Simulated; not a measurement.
# How long does CCSD(T) take for CH5NSi?

CH5NSi (SMILES C[SiH][NH-]) has 8 atoms, and is taken here with a charge of −1 and with spin multiplicity 2. A run at the CCSD(T)/def2-SVPD level (104 basis functions) finished in 20 s, on 2 threads of an Arm Neoverse V1.

Neighbour distances include: Si–N 1.71 Å, Si–C 1.95 Å, Si–H 1.56 Å, N–H 1.03 Å. Single points, run with an electronic-structure code. Settings: unrestricted. Each run used 2 threads of an Arm Neoverse V1.

| Method | Basis | Energy (hartree) | Correlation energy (hartree) | Wall time | Notes |
| --- | --- | --- | --- | --- | --- |
| PBE0 | def2-TZVPD (162 functions) | −385.15032 | – | 5.1 s | also forces |
| MP2 | def2-TZVPPD (207 functions) | −384.69056 | −0.52418 | 6.9 s | 7 frozen orbitals |
| CCSD(T) | def2-SVPD (104 functions) | −384.45697 | −0.50178 | 20 s | 7 frozen orbitals |

No ratio to PBE0/def2-TZVPD is drawn for MP2/def2-TZVPPD or CCSD(T)/def2-SVPD, since the runs differ in settings. The highest filled level lies above zero in at least one run, where the extra charge is then held only by the finite basis.

Another geometry was used too. Neighbour distances include: Si–N 1.66 Å, Si–C 1.93 Å, Si–H 1.50 Å, N–H 1.02 Å. Single point, run with an electronic-structure code. Settings: def2-SVPD (104 functions); unrestricted; no search from other starts. r²SCAN-D4 took 2.8 s on 2 threads of an Arm Neoverse V1. Result: energy −385.09926 hartree.

The CCSD(T)/def2-SVPD run was launched with `dft run input.yaml --threads 2 --pin off --max-ram 4350MiB --events-out events.jsonl --progress --plain --runs-dir runs`.

Times are wall-clock times, each measured once on a shared host, where other jobs can slow it. The program was a development build of December 2026, and later builds may differ in speed. Unless noted, its times include a search for a lower state from other starts. Results belong to these settings; their convergence is not shown here.
